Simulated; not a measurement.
# The cost of calculations on Zr2O2

Zr2O2 has 4 atoms, and is taken here with a charge of +1 and with spin multiplicity 4, which need not be its ground state. A run at the CCSD(T)/def2-TZVP level (142 basis functions) took 5.0 min, on 2 threads of an Arm Neoverse V1, building on an earlier run.

Neighbour distances: Zr–Zr 2.76 Å, Zr–O 1.95 Å. Single points, computed with an electronic-structure code. Settings: def2-TZVP (142 functions); unrestricted; no search from other starts; core potential; started from an earlier run. Hardware for each run: 2 threads of an Arm Neoverse V1.

| Method | Energy (hartree) | Correlation energy (hartree) | Wall time | Notes |
| --- | --- | --- | --- | --- |
| LDA | −243.20851 | – | 2.6 s |  |
| PBE-D4 | −244.36710 | – | 5.0 s |  |
| B97M-V | −244.44744 | – | 19 s |  |
| r²SCAN-D4 | −244.46282 | – | 13 s |  |
| CAM-B3LYP-D4 | −244.33359 | – | 17 s |  |
| PBE0-D4 | −244.29337 | – | 7.5 s |  |
| r²SCAN0-D4 | −244.34816 | – | 15 s |  |
| PBE-QIDH | −244.11409 | – | 16 s | 2 frozen orbitals |
| RPA@PBE | −244.16727 | −1.51591 | 8.5 s | 2 frozen orbitals |
| CCSD(T) | −243.78715 | −1.05146 | 5.0 min | 2 frozen orbitals |

No ratio to PBE-D4 is drawn for the higher levels, because of different settings or a start from an earlier run. The T1 diagnostic reaches 0.061, so coupled cluster is less dependable here than usual.

The CCSD(T) run was launched with `dft run in.yaml --threads 2 --pin off --events-out ev --progress --plain --max-ram 4352MiB`.

Each time is the wall time of a single run on a host shared with other jobs, which makes it rough. The times of the program are those of a development build of December 2026. Results belong to these settings; their convergence is not shown here.
